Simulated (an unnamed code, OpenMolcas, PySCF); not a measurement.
# How long does CCSDT(Q) take for BGeH5?

BGeH5 has 7 atoms, and is taken here as neutral and with spin multiplicity 1. A run at the CCSDT(Q)/cc-pVTZ level (143 basis functions) took 18 s in the unnamed code, on one NVIDIA H100 GPU and 2 threads of an AMD EPYC 7R13 (Zen 3).

Neighbour distances: B–Ge 2.06 Å, Ge–H 1.54 Å, B–H 1.19 Å. Single points, computed with the unnamed code.

| Method | Basis | Energy (hartree) | Correlation energy (hartree) | HOMO–LUMO gap (eV) | Dipole (D) | Wall time | Hardware | Notes |
| --- | --- | --- | --- | --- | --- | --- | --- | --- |
| PBE | cc-pVTZ (143 functions) | −2104.47387 | – | 3.74 | – | 1.5 s | 1 × NVIDIA H100 + 2 threads, AMD EPYC 7R13 (Zen 3) |  |
| r²SCAN | cc-pVTZ (143 functions) | −2104.81812 | – | – | – | 1.6 s | 1 × NVIDIA H100 + 2 threads, AMD EPYC 7R13 (Zen 3) |  |
| HF | 6-31G* (60 functions) | −2102.62176 | – | 12.75 | 0.66 | 1.8 s | 1 thread, Arm Neoverse V2 | no search from other starts; also forces |
| B3LYP | cc-pVTZ (143 functions) | −2104.91202 | – | – | – | 2.0 s | 1 × NVIDIA H100 + 2 threads, AMD EPYC 7R13 (Zen 3) |  |
| PBE0 | cc-pVTZ (143 functions) | −2104.54431 | – | 5.95 | – | 1.6 s | 1 × NVIDIA H100 + 2 threads, AMD EPYC 7R13 (Zen 3) |  |
| ωB97M-V | cc-pVTZ (143 functions) | −2104.70051 | – | 10.10 | – | 2.3 s | 1 × NVIDIA H100 + 2 threads, AMD EPYC 7R13 (Zen 3) |  |
| B2PLYP | cc-pVTZ (143 functions) | −2104.40231 | – | – | – | 2.3 s | 1 × NVIDIA H100 + 2 threads, AMD EPYC 7R13 (Zen 3) | 15 frozen orbitals |
| MP2 | 6-31G (48 functions) | −2102.65744 | −0.10746 | – | – | 0.51 s | 1 thread, Arm Neoverse V2 | 15 frozen orbitals; unrestricted |
| RPA@PBE | cc-pVTZ (143 functions) | −2103.40513 | −0.47650 | – | – | 3.6 s | 1 × NVIDIA H100 + 2 threads, AMD EPYC 7R13 (Zen 3) | 15 frozen orbitals |
| MRCISD+Q(8,8) | cc-pVDZ (66 functions) | −2103.11853 | – | – | – | 9.5 s | 1 thread, Arm Neoverse V2 | frozen core |
| CCSD(T) | cc-pVTZ (143 functions) | −2103.24161 | −0.27750 | – | – | 2.8 s | 1 × NVIDIA H100 + 2 threads, AMD EPYC 7R13 (Zen 3) | 15 frozen orbitals |
| BCCD(T) | cc-pVTZ (143 functions) | −2103.24165 | −0.27753 | – | – | 2.7 s | 1 × NVIDIA H100 + 2 threads, AMD EPYC 7R13 (Zen 3) | 15 frozen orbitals |
| CCSDT(Q) | cc-pVTZ (143 functions) | −2103.24297 | −0.27886 | – | – | 18 s | 1 × NVIDIA H100 + 2 threads, AMD EPYC 7R13 (Zen 3) | 15 frozen orbitals |

No ratio to PBE/cc-pVTZ is drawn for the higher levels, because of different hardware or settings or a GPU on a shared host. CCSDT(Q)/cc-pVTZ lies 1.36 millihartree below CCSD(T)/cc-pVTZ.

Neighbour distances: B–Ge 2.06 Å, Ge–H 1.54 Å, B–H 1.19 Å. Single points, computed with OpenMolcas 26.06. Settings: aug-cc-pVDZ (104 functions). Hardware for each run: 1 thread of an Intel Xeon Platinum 8259CL (Cascade Lake).

| Method | Energy (hartree) | Correlation energy (hartree) | HOMO–LUMO gap (eV) | Dipole (D) | Notes |
| --- | --- | --- | --- | --- | --- |
| PBE | −2104.39453 | – | 3.74 | 0.38 | also forces |
| r²SCAN | −2104.73630 | – | 4.40 | 0.44 | also forces |
| HF | −2102.88482 | – | 11.91 | 0.65 | also forces |
| B3LYP | −2104.82969 | – | 5.52 | 0.49 | also forces |
| B2PLYP | −2104.32030 | – | – | – | 10 frozen orbitals |
| MP2 | −2103.10311 | −0.21829 | – | – | 10 frozen orbitals |
| CCSD(T) | −2103.15454 | −0.26973 | – | – | 10 frozen orbitals; Cholesky decomposition |

The geometry is the same as just above. Single points with forces, computed with PySCF 2.14.0. Hardware for each run: 1 thread of an Intel Xeon at 2.7 GHz.

| Method | Basis | Energy (hartree) | Correlation energy (hartree) | HOMO–LUMO gap (eV) | Dipole (D) | Notes |
| --- | --- | --- | --- | --- | --- | --- |
| BLYP | cc-pVDZ (66 functions) | −2104.79024 | – | 3.80 | 0.42 |  |
| HF | def2-SVP (71 functions) | −2102.63260 | – | 12.49 | 0.69 |  |
| PBE0 | def2-SVP (71 functions) | −2104.21529 | – | 5.98 | 0.50 |  |
| MP2 | def2-SVP (71 functions) | −2102.95534 | −0.32274 | – | – | 10 frozen orbitals |

The CCSDT(Q)/cc-pVTZ run was launched with `dft run in.yaml --threads 2 --pin off --events-out ev --progress --plain --max-ram 15360MiB --backend cuda --devices 0, --max-vram 18GiB`.

Times are wall-clock times, each measured once on a shared host, where other jobs can slow it. Other jobs may have used the GPU too. The times of the unnamed code are those of a development build of December 2026. Unless noted, its times include a search for a lower state from other starts. Results belong to these settings; their convergence is not shown here.
